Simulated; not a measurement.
# How long does RPA@PBE take for Ga2Al2As4?

Ga2Al2As4 has 8 atoms, and is taken here as neutral and with spin multiplicity 1. A run at the RPA@PBE/def2-SVP level (228 basis functions) finished in 25 s, on 4 threads of an Intel Xeon at 2.5 GHz, building on an earlier run. Every run below took under five minutes.

Neighbour distances include: As–As 2.59 to 2.60 Å, Ga–As 2.66 to 2.94 Å, Al–As 2.32 to 2.77 Å, Ga–Al 2.81 Å. Single points, run with an electronic-structure code. Settings: no search from other starts. Each run used 4 threads of an Intel Xeon at 2.5 GHz.

| Method | Basis | Energy (hartree) | Correlation energy (hartree) | HOMO–LUMO gap (eV) | Wall time | Notes |
| --- | --- | --- | --- | --- | --- | --- |
| PBE-D4 | def2-SVP (228 functions) | −13274.39207 | – | 1.66 | 9.1 s | started from an earlier run |
| r²SCAN-D4 | def2-TZVP (362 functions) | −13278.19880 | – | 1.89 | 36 s | started from an earlier run |
| HF | STO-3G (126 functions) | −13116.95551 | – | 7.23 | 39 s |  |
| PBE0-D4 | def2-SVP (228 functions) | −13274.74263 | – | 2.91 | 26 s | started from an earlier run |
| PBE-QIDH | aug-cc-pVDZ (270 functions) | −13273.85272 | – | – | 3.5 min | 64 frozen orbitals; also forces |
| MP2 | def2-SVP (228 functions) | −13266.96429 | −1.47759 | – | 30 s | 64 frozen orbitals; started from an earlier run |
| RPA@PBE | def2-SVP (228 functions) | −13267.44785 | −2.08722 | – | 25 s | 64 frozen orbitals; started from an earlier run |

No ratio to PBE-D4/def2-SVP is drawn for the higher levels, because of different settings or a start from an earlier run.

The RPA@PBE/def2-SVP run was launched with `dft run in.yaml --threads 4 --pin off --events-out ev --progress --plain --max-ram 6963MiB`.

Times are wall-clock times, each measured once on a shared host, where other jobs can slow it. The times of the program are those of a development build of December 2026. The results hold for the settings shown, and need not be converged.
